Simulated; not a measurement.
# The cost of calculations on AlGeSi

AlGeSi has 3 atoms, and is taken here as neutral and with spin multiplicity 2. A run at the CCSDT(Q)/cc-pVDZ level (63 basis functions) needed 1.8 min, on 1 thread of an Arm Neoverse V2. Every run below took under five minutes.

Neighbour distances: Al–Ge 2.41 Å, Al–Si 2.35 Å. The geometry need not be a minimum. Single points, computed with an electronic-structure code.

| Method | Basis | Energy (hartree) | Correlation energy (hartree) | Wall time | Hardware | Notes |
| --- | --- | --- | --- | --- | --- | --- |
| PBE | cc-pVDZ (63 functions) | −2608.18168 | – | 40 s | 1 thread, Arm Neoverse V1 | unrestricted |
| r²SCAN | cc-pVDZ (63 functions) | −2608.70616 | – | 2.5 min | 1 thread, Arm Neoverse V1 | unrestricted |
| HF | cc-pVDZ (63 functions) | −2606.09829 | – | 15 s | 1 thread, Arm Neoverse V1 | unrestricted |
| B3LYP | cc-pVDZ (63 functions) | −2608.85314 | – | 56 s | 1 thread, Arm Neoverse V1 | unrestricted |
| PBE0 | cc-pVDZ (63 functions) | −2608.27410 | – | 51 s | 1 thread, Arm Neoverse V1 | unrestricted |
| ωB97M-V | cc-pVDZ (63 functions) | −2608.61670 | – | 2.3 min | 1 thread, Arm Neoverse V1 | unrestricted |
| B2PLYP | cc-pVDZ (63 functions) | −2608.10335 | – | 75 s | 1 thread, Arm Neoverse V1 | 24 frozen orbitals; unrestricted |
| MP2 | 6-31G (55 functions) | −2624.13223 | −0.07809 | 12 s | 1 thread, Arm Neoverse V1 | 24 frozen orbitals; unrestricted; scalar-relativistic; also forces |
| RPA@PBE | cc-pVDZ (63 functions) | −2606.40945 | −0.38148 | 65 s | 1 thread, Arm Neoverse V1 | 24 frozen orbitals; unrestricted |
| RPA@PBE | cc-pVTZ (111 functions) | −2606.56820 | −0.46239 | 14 s | 1 × NVIDIA H100 + 2 threads, AMD EPYC 7R13 (Zen 3) | 24 frozen orbitals; unrestricted |
| MRCISD+Q(9,9) | cc-pVDZ (63 functions) | −2606.30570 | – | 66 s | 1 thread, Arm Neoverse V1 | frozen core; restricted open-shell |
| CCSD(T) | 6-31G (55 functions) | −2605.85094 | −0.11504 | 13 s | 1 thread, Arm Neoverse V1 | 24 frozen orbitals; unrestricted |

No ratio to PBE/cc-pVDZ is drawn for the higher levels, because of different hardware or settings or searches for a lower state. ⟨S²⟩ of the unrestricted determinant reaches 2.77, against 0.75 for a pure spin state. The T1 diagnostic reaches 0.066, so coupled cluster is less dependable here than usual.

Another geometry was used too. Neighbour distances: Ge–Si 2.64 Å, Al–Ge 2.41 Å, Al–Si 2.35 Å. The geometry need not be a minimum. Single points, run with an electronic-structure code. Settings: cc-pVDZ (63 functions). Each one ran with 1 thread of an Arm Neoverse V2.

| Method | Energy (hartree) | Correlation energy (hartree) | Wall time | Notes |
| --- | --- | --- | --- | --- |
| PBE | −2608.22997 | – | 20 s | unrestricted |
| CCSDT(Q) | −2606.35841 | −0.27799 | 1.8 min | 24 frozen orbitals; restricted open-shell |

No cost ratio is given, since the runs differ in settings. The T1 diagnostic reaches 0.074, so coupled cluster is less dependable here than usual.

The CCSDT(Q)/cc-pVDZ run was launched with `dft run in.yaml --threads 1 --pin off --events-out ev --progress --plain --max-ram 1382MiB`.

Each time is the wall time of a single run on a host shared with other jobs, which makes it rough. Other jobs may have used the GPU too. The program was a development build of December 2026, and later builds may differ in speed. Unless noted, its times include a search for a lower state from other starts. The results hold for the settings shown, and need not be converged.
